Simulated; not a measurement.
# What PBE and CCSD(T) cost for C2H9BSi2

C2H9BSi2 has 14 atoms, and is taken here as neutral and with spin multiplicity 1. A run at the CCSD(T)/def2-TZVPP level (303 basis functions) finished in 14 min, on 4 threads of an Arm Neoverse V1.

Neighbour distances include: Si–Si 2.38 Å, Si–C 1.88 to 1.89 Å, B–Si 1.94 to 2.25 Å, B–C 1.58 Å. Single points, computed with an electronic-structure code. Hardware for each run: 4 threads of an Arm Neoverse V1.

| Method | Basis | Energy (hartree) | Correlation energy (hartree) | HOMO–LUMO gap (eV) | Dipole (D) | Wall time | Notes |
| --- | --- | --- | --- | --- | --- | --- | --- |
| PBE-D4 | def2-TZVPP (303 functions) | −685.03292 | – | 3.00 | 1.43 | 3.7 s | also forces |
| r²SCAN-D4 | def2-TZVPP (303 functions) | −685.36250 | – | 3.28 | 1.45 | 7.0 s | also forces |
| PBE0-D4 | def2-TZVPP (303 functions) | −685.11000 | – | 4.64 | – | 4.3 s |  |
| ωB97M-V | def2-TZVPP (303 functions) | −685.36276 | – | 8.34 | 1.52 | 16 s | also forces |
| ωB97X-V | def2-TZVPP (303 functions) | −685.35543 | – | 8.63 | – | 11 s |  |
| B2PLYP | def2-TZVPP (303 functions) | −685.12275 | – | – | – | 8.0 s | 13 frozen orbitals |
| MP2 | def2-QZVPP (581 functions) | −684.30191 | −0.76294 | – | – | 40 s | 13 frozen orbitals |
| CCSD(T) | def2-TZVPP (303 functions) | −684.33047 | −0.81380 | – | – | 14 min | 13 frozen orbitals |

On like hardware and at like settings, r²SCAN-D4/def2-TZVPP took about 1.9 times as long as PBE-D4/def2-TZVPP, and ωB97M-V/def2-TZVPP about 4.4 times. No ratio to PBE-D4/def2-TZVPP is drawn for the other higher levels, since the runs differ in settings.

The CCSD(T)/def2-TZVPP run was launched with `dft run in.yaml --threads 4 --pin off --events-out ev --progress --plain --max-ram 10444MiB`.

Each time is the wall time of a single run on a host shared with other jobs, which makes it rough. The times of the program are those of a development build of December 2026. Unless noted, its times include a search for a lower state from other starts. Results belong to these settings; their convergence is not shown here.
